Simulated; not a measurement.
The cost of calculations on C4H3BrN2O

C4H3BrN2O (SMILES O=Cn1cnc(Br)c1) has 11 atoms, and is taken here as neutral and with spin multiplicity 1. A run at the CCSD(T)/def2-SVP level (145 basis functions) finished in 75 s, on 2 threads of an Arm Neoverse V2. Every run below took under five minutes.

Neighbour distances include: C–Br 1.88 Å, C–O 1.21 Å, C–N 1.31 to 1.41 Å, C–C 1.38 Å. Single points, computed with an electronic-structure code. Each one ran with 2 threads of an Arm Neoverse V2.

Method   Basis                       Energy (hartree)  Correlation energy (hartree)  Wall time  Notes
MP2      def2-TZVPP (307 functions)  −2911.02596       −1.52520                      17 s       16 frozen orbitals
CCSD(T)  def2-SVP (145 functions)    −2910.11881       −1.31984                      75 s       16 frozen orbitals

No ratio is drawn from the two times, since the runs differ in settings.

Another geometry was used too. Neighbour distances include: C–Br 1.86 Å, C–O 1.19 Å, C–N 1.29 to 1.38 Å, C–C 1.36 Å. Single point, run with an electronic-structure code. Settings: def2-SVP (145 functions); no search from other starts. r²SCAN-D4 took 2.9 s on 2 threads of an Arm Neoverse V2. Result: energy −2912.35089 hartree, HOMO–LUMO gap 3.70 eV.

The CCSD(T)/def2-SVP run was launched with:
    dft run input.yaml --threads 2 --pin off --max-ram 5220MiB --events-out events.jsonl --progress --plain --runs-dir runs

Times are wall-clock times, each measured once on a host shared with other jobs, which makes it rough. The program was a development build of December 2026, and later builds may differ in speed. Unless noted, its times include a search for a lower state from other starts. The results hold for the settings shown, and need not be converged.
